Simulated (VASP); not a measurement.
# ZrB2 (P6/mmm) in VASP: a series of runs, part 2 of 2

VASP 6.6.1. The steps go on from the part before.

**3. Density of states, PBEsol+U**

POSCAR reads:

```
ZrB2
1.0
    3.1700000000      0.0000000000      0.0000000000
   -1.5850000000      2.7453005300      0.0000000000
    0.0000000000      0.0000000000      3.5330000000
Zr B
1 2
Direct
    0.0000000000      0.0000000000      0.0000000000
    0.6666666667      0.3333333333      0.5000000000
    0.3333333333      0.6666666667      0.5000000000
```

INCAR.step1 reads:

```
SYSTEM = ZrB2
ALGO     = Normal         ! electronic algorithm
EDIFF    = 1E-6           ! SCF threshold, eV
ENCUT    = 520            ! plane-wave cutoff, eV
GGA      = PS             ! functional
ISIF     = 2              ! what is computed and relaxed
ISMEAR   = -1             ! smearing method
LASPH    = .True.         ! aspherical terms in the spheres
LCHARG   = .True.         ! write CHGCAR
LDAU     = .True.         ! DFT+U
LDAUJ    = 0 0          
LDAUL    = 2 -1           ! shell
LDAUPRINT= 1            
LDAUTYPE = 2            
LDAUU    = 2 0            ! U, eV
LMAXMIX  = 4              ! l up to which the mixer works
LREAL    = .False.        ! projectors in reciprocal space
LWAVE    = .False.        ! write WAVECAR
NBANDS   = 16             ! bands
NELM     = 150            ! most SCF steps
PREC     = Accurate       ! precision mode
SIGMA    = 0.05           ! smearing width, eV
```

KPOINTS.step1 reads:

```
k-points
0
Gamma
  10 10 8
  0 0 0
```

INCAR.step2 reads:

```
SYSTEM = ZrB2
ALGO     = Normal         ! electronic algorithm
EDIFF    = 1E-6           ! SCF threshold, eV
ENCUT    = 520            ! plane-wave cutoff, eV
GGA      = PS             ! functional
ICHARG   = 11             ! starting density
ISIF     = 2              ! what is computed and relaxed
ISMEAR   = -5             ! smearing method
LASPH    = .True.         ! aspherical terms in the spheres
LCHARG   = .False.        ! write CHGCAR
LDAU     = .True.         ! DFT+U
LDAUJ    = 0 0          
LDAUL    = 2 -1           ! shell
LDAUPRINT= 1            
LDAUTYPE = 2            
LDAUU    = 2 0            ! U, eV
LMAXMIX  = 4              ! l up to which the mixer works
LORBIT   = 11             ! projections on sites
LREAL    = .False.        ! projectors in reciprocal space
LWAVE    = .False.        ! write WAVECAR
NBANDS   = 16             ! bands
NEDOS    = 2001           ! points of the DOS
NELM     = 150            ! most SCF steps
PREC     = Accurate       ! precision mode
SIGMA    = 0.05           ! smearing width, eV
```

KPOINTS.step2 reads:

```
k-points
0
Gamma
  15 15 12
  0 0 0
```

Potentials or basis: VASP PAW PBE potentials, release 64 (Zr_sv, B).

Started as:

```sh
$ cat potpaw_PBE.64/Zr_sv/POTCAR potpaw_PBE.64/B/POTCAR > POTCAR
$ cp INCAR.step1 INCAR
$ cp KPOINTS.step1 KPOINTS
$ mpirun -np 1 vasp_std > vasp.out
$ cp INCAR.step2 INCAR
$ cp KPOINTS.step2 KPOINTS
$ mpirun -np 1 vasp_std > vasp.out
```

OUTCAR:

```text
SYSTEM = ZrB2
   EDIFF = 1E-6
   ENCUT = 520
   GGA = PS
   ICHARG = 11
   ISIF = 2
   ISMEAR = -5
   LASPH = .True.
   LORBIT = 11
   LREAL = .False.
   NELM = 150
   PREC = Accurate

 ion  position               nearest neighbor table
   1  0.000  0.000  0.000-   2 2.54   3 2.54   2 2.54   3 2.54   2 2.54   2 2.54   3 2.54   3 2.54
                             2 2.54   2 2.54   3 2.54   3 2.54
   2  0.667  0.333  0.500-   3 1.83   3 1.83   3 1.83   1 2.54   1 2.54   1 2.54   1 2.54   1 2.54
                             1 2.54
   3  0.333  0.667  0.500-   2 1.83   2 1.83   2 1.83   1 2.54   1 2.54   1 2.54   1 2.54   1 2.54
                             1 2.54

  LATTYP: Found a hexagonal cell.
 ALAT       =     3.1700000000
 C/A-ratio  =     1.1145110410

  Lattice vectors:

 A1 = (   3.1700000000,   0.0000000000,   0.0000000000)
 A2 = (  -1.5850000000,   2.7453005300,   0.0000000000)
 A3 = (   0.0000000000,   0.0000000000,   3.5330000000)

Analysis of symmetry for initial positions (statically):
=====================================================================
 Subroutine PRICEL returns:
 Original cell was already a primitive cell.
[... 216 lines left out ...]
 fundamental gap:     -0.3004902234
 Fermi energy:        10.8279003239

 k-point     1 :       0.0000    0.0000    0.0000
  band No.  band energies     occupation
      1     -38.3122      2.00000
      2     -16.5098      2.00000
      3     -15.9616      2.00000
      4     -15.9616      2.00000
      5      -2.1879      2.00000
      6       8.0181      2.00000
[... 433 lines left out ...]
      3     -16.3874      2.00000
      4     -16.3234      2.00000
      5       2.2196      2.00000
      6       2.3276      2.00000
[... 8 lines left out ...]
     15      20.1592      0.00000
     16      20.1716      0.00000

 [... further k-points ...]
[... 5 lines left out ...]
  --------------------------------------------------------------------------------------
  -------------------------------------------------------------------------------------
  Total        0.1093950      0.1093950      0.3303404      0.0000000      0.0000000      0.0000000
  in kB        5.7005294      5.7005294     17.2139073      0.0000000      0.0000000      0.0000000
  external PRESSURE =       9.5383220 kB  Pullay stress =       0.0000000 kB

 VOLUME and BASIS-vectors are now :
 -----------------------------------------------------------------------------
  energy-cutoff  :      520.00
  volume of cell :       30.75
      direct lattice vectors                 reciprocal lattice vectors
     3.170000000  0.000000000  0.000000000     0.315457413  0.182129422  0.000000000
    -1.585000000  2.745300530  0.000000000     0.000000000  0.364258845  0.000000000
     0.000000000  0.000000000  3.533000000     0.000000000  0.000000000  0.283045570

 POSITION                                       TOTAL-FORCE (eV/Angst)
 -----------------------------------------------------------------------------------
      0.00000      0.00000      0.00000         0.000000      0.000000      0.000000
      1.58500      0.91510      1.76650        -0.000000      0.000000      0.000000
     -0.00000      1.83020      1.76650         0.000000      0.000000      0.000000
 -----------------------------------------------------------------------------------
    total drift:                               -0.000000      0.000000     -0.000000

  FREE ENERGIE OF THE ION-ELECTRON SYSTEM (eV)
  ---------------------------------------------------
  free  energy   TOTEN  =       -24.9369997951 eV

  energy  without entropy=      -24.9369997951  energy(sigma->0) =      -24.93699980

 total charge

# of ion       s       p       d       tot
------------------------------------------
    1        2.175   6.034   1.695   9.905
    2        0.662   1.244   0.000   1.906
    3        0.662   1.244   0.000   1.906
--------------------------------------------------
tot          3.498   8.523   1.695  13.717
```

OUTCAR.step1:

```text
SYSTEM = ZrB2
   EDIFF = 1E-6
   ENCUT = 520
   GGA = PS
   ISIF = 2
   ISMEAR = -1
   LASPH = .True.
[... 722 lines left out ...]
      0.00000      0.00000      0.00000         0.000000      0.000000      0.000000
      1.58500      0.91510      1.76650         0.000000     -0.000000      0.000000
     -0.00000      1.83020      1.76650        -0.000000      0.000000     -0.000000
 -----------------------------------------------------------------------------------
    total drift:                               -0.000000      0.000000      0.000000

  FREE ENERGIE OF THE ION-ELECTRON SYSTEM (eV)
  ---------------------------------------------------
  free  energy   TOTEN  =       -24.9354004312 eV

  energy  without entropy=      -24.9326911649  energy(sigma->0) =      -24.93404580
```

OSZICAR.step1:

```text
N       E                     dE             d eps       ncg     rms          rms(c)
DAV:   1     0.102075354119E+03    0.10208E+03   -0.97241E+03  2248   0.112E+03
DAV:   2    -0.238546616856E+02   -0.12593E+03   -0.12102E+03  2888   0.290E+02
DAV:   3    -0.277584741881E+02   -0.39038E+01   -0.38850E+01  3512   0.441E+01
DAV:   4    -0.278163452508E+02   -0.57871E-01   -0.57862E-01  2648   0.480E+00
DAV:   5    -0.278173696669E+02   -0.10244E-02   -0.10244E-02  3456   0.472E-01    0.208E+01
DAV:   6    -0.250163656287E+02    0.28010E+01   -0.59876E+00  2920   0.164E+01    0.833E+00
DAV:   7    -0.249379789696E+02    0.78387E-01   -0.72263E-01  3120   0.536E+00    0.280E+00
DAV:   8    -0.249398589334E+02   -0.18800E-02   -0.11382E-01  2632   0.269E+00    0.542E-01
DAV:   9    -0.249356551695E+02    0.42038E-02   -0.20020E-02  2760   0.104E+00    0.208E-01
DAV:  10    -0.249353959007E+02    0.25927E-03   -0.15597E-03  2648   0.367E-01    0.346E-02
DAV:  11    -0.249354033311E+02   -0.74304E-05   -0.56896E-05  2984   0.701E-02    0.122E-02
DAV:  12    -0.249354009074E+02    0.24236E-05   -0.27954E-06  2616   0.145E-02    0.654E-03
DAV:  13    -0.249354004312E+02    0.47618E-06   -0.64233E-07  1584   0.647E-03
   1 F= -.24935400E+02 E0= -.24934046E+02  d E =-.270927E-02
```

It took 38 s on 1 thread of AMD EPYC 9R45 (Zen 5), shared host; peak memory 0.18 GiB.

What came out:

```yaml
Valence_electrons_inside_the_program's_atomic_spheres: Zr 9.90; B 1.91
```

Levels at points of the mesh, in eV from the Fermi level:
| k point | band 6 | band 7 | band 8 | band 9 | band 10 | band 11 | band 12 | band 13 |
| --- | --- | --- | --- | --- | --- | --- | --- | --- |
| (0.00, 0.00, 0.00) | -2.81 | -2.81 | -2.77 | -2.66 | 3.42 | 3.42 | 4.10 | 4.10 |
| (0.00, 0.00, 0.50) | -7.35 | -1.20 | -1.20 | 0.23 | 0.23 | 0.71 | 0.71 | 1.80 |

States per cell in windows of 1 eV (zero at the Fermi level; states under -8 eV left out):
| from (eV) | total | Zr1_d | B2_p | B3_p | B2_s | B3_s | Zr1_s |
| --- | --- | --- | --- | --- | --- | --- | --- |
| -8.0 | 0.65 | 0.05 | 0.07 | 0.07 | 0.09 | 0.09 | 0.01 |
| -7.0 | 0.59 | 0.06 | 0.08 | 0.08 | 0.05 | 0.05 | 0.02 |
| -6.0 | 0.90 | 0.09 | 0.16 | 0.16 | 0.03 | 0.03 | 0.04 |
| -5.0 | 1.28 | 0.18 | 0.24 | 0.24 | 0.02 | 0.02 | 0.03 |
| -4.0 | 1.98 | 0.37 | 0.34 | 0.34 | 0.01 | 0.01 | 0.02 |
| -3.0 | 1.42 | 0.41 | 0.18 | 0.18 | 0.00 | 0.00 | 0.00 |
| -2.0 | 0.71 | 0.31 | 0.06 | 0.06 | 0.00 | 0.00 | 0.00 |
| -1.0 | 0.20 | 0.10 | 0.01 | 0.01 | 0.00 | 0.00 | 0.00 |
| 0.0 | 0.55 | 0.27 | 0.04 | 0.04 | 0.00 | 0.00 | 0.00 |
| 1.0 | 1.15 | 0.53 | 0.10 | 0.10 | 0.01 | 0.01 | 0.01 |
| 2.0 | 1.24 | 0.70 | 0.07 | 0.07 | 0.01 | 0.01 | 0.01 |
| 3.0 | 1.55 | 0.90 | 0.09 | 0.09 | 0.02 | 0.02 | 0.01 |
| 4.0 | 1.92 | 1.16 | 0.09 | 0.09 | 0.05 | 0.05 | 0.02 |
| 5.0 | 1.48 | 0.73 | 0.12 | 0.12 | 0.05 | 0.05 | 0.03 |
| 6.0 | 1.81 | 0.72 | 0.16 | 0.16 | 0.08 | 0.08 | 0.07 |
| 7.0 | 1.47 | 0.43 | 0.15 | 0.15 | 0.09 | 0.09 | 0.08 |

Eigenvalues of the final occupation matrices:
| site | spin | trace | eigenvalues |
| --- | --- | --- | --- |
| site 1 d | 1 | 0.86 | 0.16 0.17 0.17 0.18 0.18 |
| site 1 d | 2 | 0.86 | 0.16 0.17 0.17 0.18 0.18 |

Caveat: the PAW data sets were made with another functional, which shifts forces and pressure a little; U without spin polarisation on a metal has little footing; the U is typed as a test and isn't derived for this compound; tetrahedron occupations give inexact forces and stress in metals.

**4. Elastic constants, PBE**

INCAR reads:

```
SYSTEM = ZrB2
  PREC = Accurate
  ENCUT = 600
  EDIFF = 1E-8
  ISMEAR = -1
  SIGMA = 0.05
  LREAL = .False.
  LASPH = .True.
  NELM = 100
  ALGO = Normal
  ISIF = 3
  LWAVE = .False.
  LCHARG = .True.
  GGA = PE
  NBANDS = 16
  IBRION = 6
  NFREE = 2
  POTIM = 0.015
  NSW = 1
```

KPOINTS reads:

```
Automatic mesh
0
Gamma
  7 7 6
  0 0 0
```

POSCAR is that of step 3.

Started as:

```sh
$ cat potpaw_PBE.64/Zr_sv/POTCAR potpaw_PBE.64/B/POTCAR > POTCAR
$ mpirun -np 1 vasp_std > vasp.out
```

It took 17 min on 1 thread of AMD EPYC 7R13, shared host; peak memory 0.22 GiB.

It converged, with:

* Voigt bulk modulus: 243 GPa
* Highest phonon frequency at Γ, LO-TO splitting left out: 753 cm⁻¹

Phonon frequencies in cm⁻¹ (negative: imaginary):
```
              q point                    frequencies
(0.000, 0.000, 0.000)  0 0 0 449 449 466 537 753 753
```

Elastic tensor in Voigt notation (GPa, in the Cartesian axes of the cell as first typed):
```
570  56 126   0   0   0
 56 570 126   0   0   0
126 126 434   0   0   0
  0   0   0 253   0   0
  0   0   0   0 253   0
  0   0   0   0   0 257
```

Clamped-ion elastic tensor (GPa):
```
574  52 126   0   0   0
 52 574 126   0   0   0
126 126 434   0   0   0
  0   0   0 253   0   0
  0   0   0   0 253   0
  0   0   0   0   0 261
```

On the elastic constants: the cell is under a pressure of 0.94 GPa, the mean of the first three numbers on the first "in kB" line of OUTCAR. That line isn't among those quoted here. With IBRION = 6, VASP's tables follow a convention in which the nine constants of the upper-left block (C11, C12, …, C33) lack the cell's pressure, while stability, moduli and sound speeds follow from the slopes of stress against strain, which include it. So 0.94 GPa was added to those nine, and the others, such as C44, are unchanged. That makes C11 570 GPa in place of 569, and the Voigt bulk modulus 243 GPa in place of 242.
